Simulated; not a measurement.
# What PBE and CCSDT(Q) cost for CoSiH2

CoSiH2 has 4 atoms, and is taken here with a charge of +1 and with spin multiplicity 3, which need not be its ground state. A run at the CCSDT(Q)/def2-SVP level (59 basis functions) finished in 8.6 min, on 1 thread of an Arm Neoverse V1. Every run below took under ten minutes.

Neighbour distances: Co–Si 2.26 Å, Si–H 1.50 Å. Single points, run with an electronic-structure code. Settings: def2-SVP (59 functions). Each one ran with 1 thread of an Arm Neoverse V1.

| Method | Energy (hartree) | Correlation energy (hartree) | Wall time | Notes |
| --- | --- | --- | --- | --- |
| PBE | −1672.45277 | – | 23 s | unrestricted |
| revPBE | −1672.69332 | – | 22 s | unrestricted |
| B97M-V | −1672.47200 | – | 50 s | unrestricted |
| r²SCAN | −1672.80361 | – | 50 s | unrestricted |
| HF | −1670.91399 | – | 11 s | unrestricted |
| B3LYP | −1672.90361 | – | 21 s | unrestricted |
| PBE0 | −1672.48740 | – | 19 s | unrestricted |
| ωB97M-V | −1672.73509 | – | 2.1 min | unrestricted |
| B2PLYP | −1672.39073 | – | 35 s | 14 frozen orbitals; unrestricted |
| RPA@PBE | −1671.33793 | −0.52871 | 31 s | 14 frozen orbitals; unrestricted |
| CCSD(T) | −1671.18996 | −0.32395 | 2.7 min | 14 frozen orbitals; restricted open-shell |
| CCSDT(Q) | −1671.19368 | −0.32767 | 8.6 min | 14 frozen orbitals; restricted open-shell |

No ratio to PBE is drawn for the higher levels, because of different settings or searches for a lower state. ⟨S²⟩ of the unrestricted determinant reaches 3.01, against 2.00 for a pure spin state. CCSDT(Q) lies 3.72 millihartree below CCSD(T). The T1 diagnostic reaches 0.094, so coupled cluster is less dependable here than usual.

The CCSDT(Q) run was launched with `dft run in.yaml --threads 1 --pin off --events-out ev --progress --plain --max-ram 2393MiB`.

Each time is the wall time of a single run on a host shared with other jobs, which makes it rough. The times of the program are those of a development build of December 2026. Unless noted, its times include a search for a lower state from other starts. The results hold for the settings shown, and need not be converged.
